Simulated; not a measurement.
# ZnBNH: results and run times by method

ZnBNH (SMILES [B]=[N][ZnH]) has 4 atoms, and is taken here as neutral and with spin multiplicity 2. A run at the CCSD(T)/def2-TZVP level (116 basis functions) finished in 89 s, on 1 thread of an Intel Xeon at 2.5 GHz (Skylake/Cascade Lake). Every run below took under five minutes.

Neighbour distances: Zn–N 1.81 Å, B–N 1.25 Å, Zn–H 1.49 Å. Single points, run with an electronic-structure code. Settings: unrestricted. Each one ran with 1 thread of an Intel Xeon at 2.5 GHz (Skylake/Cascade Lake).
- r²SCAN-D4 (def2-SVP, 64 functions; no search from other starts): 5.1 s; energy −1859.14899 hartree
- HF (STO-3G, 29 functions): 40 s; energy −1836.02269 hartree

No ratio is drawn from the two times, since the runs differ in settings. ⟨S²⟩ of the unrestricted determinant reaches 3.10, against 0.75 for a pure spin state. A busy host probably lengthened the run of HF/STO-3G.

Another geometry was used too. Neighbour distances: Zn–N 1.80 Å, B–N 1.26 Å, Zn–H 1.51 Å. Single point, run with an electronic-structure code. Settings: def2-TZVP (116 functions); unrestricted. CCSD(T) (7 frozen orbitals) took 89 s on 1 thread of an Intel Xeon at 2.5 GHz (Skylake/Cascade Lake). Result: energy −1858.38830 hartree, correlation energy −0.89238 hartree.

The CCSD(T)/def2-TZVP run was launched with `dft run input.yaml --threads 1 --pin off --max-ram 2610MiB --events-out events.jsonl --progress --plain --runs-dir runs`.

Each time is the wall time of a single run on a host shared with other jobs, which makes it rough. The program was a development build of December 2026, and later builds may differ in speed. Unless noted, its times include a search for a lower state from other starts. Results belong to these settings; their convergence is not shown here.
